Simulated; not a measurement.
# How long does B3LYP take for C3H10BFSi?

C3H10BFSi (SMILES BC(F)([SiH3])CC) has 16 atoms, and is taken here as neutral and with spin multiplicity 1. A geometry optimisation at the B3LYP-D4/def2-SVP level (138 basis functions) needed 89 s, on 2 threads of an Arm Neoverse V2.

Neighbour distances at the start include: Si–C 1.91 Å, C–F 1.38 Å, C–C 1.55 to 1.56 Å, B–C 1.57 Å. Geometry optimisations, computed with an electronic-structure code.
- B3LYP-D4 (def2-SVP, 138 functions): 89 s on 2 threads of an Arm Neoverse V2; energy −534.25901 hartree, dipole 1.61 D
- PBE0 (STO-3G, 44 functions): 1.7 min on 1 thread of an Arm Neoverse V1; energy −527.60765 hartree, dipole 1.55 D

No cost ratio is given, since the runs differ in hardware and settings.

The B3LYP-D4/def2-SVP run was launched with `dft run input.yaml --threads 2 --pin off --max-ram 3072MiB --backend cpu --events-out ev --progress --plain --runs-dir out`.

Each time is the wall time of a single run on a shared host, where other jobs can slow it. The times of the program are those of a development build of December 2026. Unless noted, its times include a search for a lower state from other starts. The results hold for the settings shown, and need not be converged.
